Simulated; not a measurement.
# Timings for TaF4: PBE and r²SCAN

The system is a crystal of composition TaF4. A run at the r²SCAN level (10 atoms, 6×4×10 k mesh) took 63 s, on 1 thread of an Arm Neoverse V2.

Cell: 10 atoms, space group Pbam, edges of 5.601, 10.796 and 2.858 Å, angles of 90°, 17.28 Å³ per atom. Single points with forces and stress, run with an electronic-structure code. Settings: a 6×4×10 k mesh; no spin polarisation. Hardware for each run: 1 thread of an Arm Neoverse V2.
- PBE (plane waves to 420 eV with PAW; also bands on a path, DOS, Bader charges, populations and fields on a grid): 3.6 min; no gap, pressure 0.0 GPa, largest force 0.001 eV/Å
- r²SCAN (plane waves to 500 eV with PAW): 63 s; no gap, pressure −3.3 GPa, largest force 0.476 eV/Å

No ratio is drawn from the two times, since the runs differ in settings.

The r²SCAN run was launched with `dft run input.yaml --threads 1 --pin off --max-ram 2560MiB --backend cpu --events-out ev --progress --plain --runs-dir out`.

Times are wall-clock times, each measured once on a shared host, where other jobs can slow it. The times of the program are those of a development build of December 2026. The results hold for the settings shown, and need not be converged.
